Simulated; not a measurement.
Timings for C5H9NO: r²SCAN and PBE0

C5H9NO (SMILES CC(C)=CC(N)=O) has 16 atoms, and is taken here as neutral and with spin multiplicity 3, which need not be its ground state. A run at the PBE0/def2-SVPD level (215 basis functions) finished in 9.0 s, on 4 threads of an Arm Neoverse V1. Every run below took under ten seconds.

Neighbour distances include: C–O 1.22 Å, C–N 1.37 Å, C–C 1.35 to 1.51 Å, N–H 1.01 Å. Single point, computed with an electronic-structure code. Settings: def2-SVPD (215 functions); unrestricted. PBE0 took 9.0 s on 4 threads of an Arm Neoverse V1. Result: energy −325.20459 hartree.

Another geometry was used too. Neighbour distances include: C–O 1.22 Å, C–N 1.36 Å, C–C 1.34 to 1.50 Å, N–H 1.00 to 1.01 Å. Single point, run with an electronic-structure code. Settings: def2-SVP (143 functions); unrestricted; no search from other starts. r²SCAN-D4 took 4.2 s on 4 threads of an Arm Neoverse V1. Result: energy −325.37060 hartree.

The PBE0/def2-SVPD run was launched with:
    dft run input.yaml --threads 4 --pin off --max-ram 7830MiB --events-out events.jsonl --progress --plain --runs-dir runs

Times are wall-clock times, each measured once on a host shared with other jobs, which makes it rough. The times of the program are those of a development build of December 2026. Unless noted, its times include a search for a lower state from other starts. Results belong to these settings; their convergence is not shown here.
